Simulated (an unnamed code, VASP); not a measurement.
# The cost of calculations on WCuO4

The system is a periodic cell of composition WCuO4. A run at the r²SCAN level (12 atoms, 4×3×4 shifted k mesh) took 13 min in VASP, with 1 MPI rank on an AMD EPYC (Zen 5).

Starting cell: 12 atoms, space group P-1, edges of 4.768, 5.914 and 4.946 Å, angles of 91.8°, 92.5° and 82.8°, 11.51 Å³ per atom. Relaxation of cell and atoms, run with the unnamed code. Further output: DOS, populations and fields on a grid. Settings: plane waves to 420 eV with PAW; a 4×3×4 shifted k mesh; spin-polarised; started from an earlier run; PBE+U (U = 4.75 eV on Cu). Result: relaxed volume 11.88 Å³/atom, gap 1.53 eV.

Another cell: 12 atoms, space group P-1, edges of 4.719, 5.853 and 4.895 Å, angles of 91.8°, 92.5° and 82.8°, 11.16 Å³ per atom. Single point with forces and stress, computed with VASP 6.6.1. Settings: plane waves to 660 eV with PAW (Cu, O, W_sv); a 4×3×4 shifted k mesh; no spin polarisation. r²SCAN took 13 min with 1 MPI rank on an AMD EPYC (Zen 5). Result: no gap, pressure 1.3 GPa, largest force 1.293 eV/Å.

The forces show that the atoms are well away from equilibrium. The time of r²SCAN includes a first step with PBE, which took 4.0 min.

Each step of the r²SCAN run was launched with `mpirun -np 1 vasp_std > vasp.out`.

Each time is the wall time of a single run on a host shared with other jobs, which makes it rough. Gaps are read on the k mesh, which can miss the band edges. Results belong to these settings; their convergence is not shown here.
